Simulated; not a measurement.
What r²SCAN and CCSD(T) cost for C6H11P

C6H11P (SMILES CC1=C(C)CPC1) has 18 atoms, and is taken here as neutral and with spin multiplicity 1. A run at the CCSD(T)/def2-SVP level (157 basis functions) took 38 s, on 4 threads of an Arm Neoverse V1.

Neighbour distances: C–P 1.87 Å, C–C 1.35 to 1.51 Å, P–H 1.43 Å, C–H 1.10 to 1.11 Å. Single points, computed with an electronic-structure code. Each one ran with 4 threads of an Arm Neoverse V1.

Method   Basis                       Energy (hartree)  Correlation energy (hartree)  Wall time  Notes
MP2      def2-TZVPP (382 functions)  −575.59844        −1.16549                      12 s       11 frozen orbitals
CCSD(T)  def2-SVP (157 functions)    −575.13175        −1.06965                      38 s       11 frozen orbitals

No cost ratio is given, since the runs differ in settings.

Another geometry was used too. Neighbour distances: C–P 1.86 Å, C–C 1.33 to 1.51 Å, P–H 1.41 Å, C–H 1.09 to 1.10 Å. Single point, run with an electronic-structure code. Settings: def2-SVP (157 functions); no search from other starts. r²SCAN-D4 took 2.2 s on 4 threads of an Arm Neoverse V1. Result: energy −576.15337 hartree.

The CCSD(T)/def2-SVP run was launched with:
    dft run input.yaml --threads 4 --pin off --max-ram 7830MiB --events-out events.jsonl --progress --plain --runs-dir runs

Times are wall-clock times, each measured once on a shared host, where other jobs can slow it. The program was a development build of December 2026, and later builds may differ in speed. Unless noted, its times include a search for a lower state from other starts. Results belong to these settings; their convergence is not shown here.
